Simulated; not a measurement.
# What HF and r²SCAN cost for C3H5ClNa

C3H5ClNa (SMILES [CH2][C+](C)[Na-][Cl]) has 10 atoms, and is taken here as neutral and with spin multiplicity 2. A run at the r²SCAN-D4/def2-SVP level (100 basis functions) needed 7.8 s, on 2 threads of an Intel Xeon at 2.5 GHz (Skylake/Cascade Lake). Every run below took under ten seconds.

Neighbour distances: Na–Cl 2.27 Å, Na–C 2.50 Å, C–C 1.30 to 1.46 Å, C–H 1.08 to 1.10 Å. Single points, computed with an electronic-structure code. Settings: unrestricted. Each run used 2 threads of an Intel Xeon at 2.5 GHz (Skylake/Cascade Lake).
- r²SCAN-D4 (def2-SVP, 100 functions; no search from other starts): 7.8 s; energy −739.37589 hartree
- HF (STO-3G, 38 functions): 0.95 s; energy −729.55770 hartree

No ratio is drawn from the two times, since the runs differ in settings. ⟨S²⟩ of the unrestricted determinant reaches 1.07, against 0.75 for a pure spin state.

The r²SCAN-D4/def2-SVP run was launched with `dft run input.yaml --threads 2 --pin off --max-ram 4350MiB --events-out events.jsonl --progress --plain --runs-dir runs`.

Times are wall-clock times, each measured once on a shared host, where other jobs can slow it. The times of the program are those of a development build of December 2026. Unless noted, its times include a search for a lower state from other starts. Results belong to these settings; their convergence is not shown here.
